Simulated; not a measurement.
# How long does CCSD(T) take for C10H22?

C10H22 (SMILES CCCCCCCC(C)C) has 32 atoms, and is taken here as neutral and with spin multiplicity 1. A run at the CCSD(T)/def2-TZVPP level (618 basis functions) finished in 7.5 min, on one NVIDIA H100 GPU and 4 threads of an AMD EPYC 7R13 (Zen 3). Every run below took under ten minutes.

Neighbour distances: C–C 1.52 to 1.53 Å, C–H 1.09 to 1.10 Å. Single points, computed with an electronic-structure code. Settings: def2-TZVPP (618 functions). Each one ran with one NVIDIA H100 GPU and 4 threads of an AMD EPYC 7R13 (Zen 3).

| Method | Energy (hartree) | Correlation energy (hartree) | HOMO–LUMO gap (eV) | Dipole (D) | Wall time | Notes |
| --- | --- | --- | --- | --- | --- | --- |
| LDA | −390.70535 | – | 7.18 | – | 2.1 s |  |
| revPBE-D4 | −394.41995 | – | 7.42 | – | 2.8 s |  |
| B97M-V | −394.49079 | – | 7.87 | – | 8.5 s |  |
| r²SCAN-D4 | −394.22478 | – | 8.25 | 0.12 | 7.0 s | also forces |
| HSE06-D4 | −393.97388 | – | 8.70 | – | 8.0 s |  |
| PBE0-D4 | −394.00154 | – | 9.47 | – | 6.0 s |  |
| r²SCAN0-D4 | −394.20237 | – | 10.05 | – | 8.5 s |  |
| B2PLYP | −394.08024 | – | – | – | 4.5 s | 10 frozen orbitals |
| RPA@PBE | −394.53684 | −2.98565 | – | – | 4.2 s | 10 frozen orbitals |
| CCSD(T) | −393.59735 | −1.95390 | – | – | 7.5 min | 10 frozen orbitals |

No ratio to LDA is drawn for the higher levels, because of different settings or a GPU on a shared host.

The CCSD(T) run was launched with `dft run in.yaml --threads 4 --pin off --events-out ev --progress --plain --max-ram 41984MiB --backend cuda --devices 0, --max-vram 37GiB`.

Each time is the wall time of a single run on a host shared with other jobs, which makes it rough. Other jobs may have used the GPU too. The program was a development build of December 2026, and later builds may differ in speed. Unless noted, its times include a search for a lower state from other starts. The results hold for the settings shown, and need not be converged.
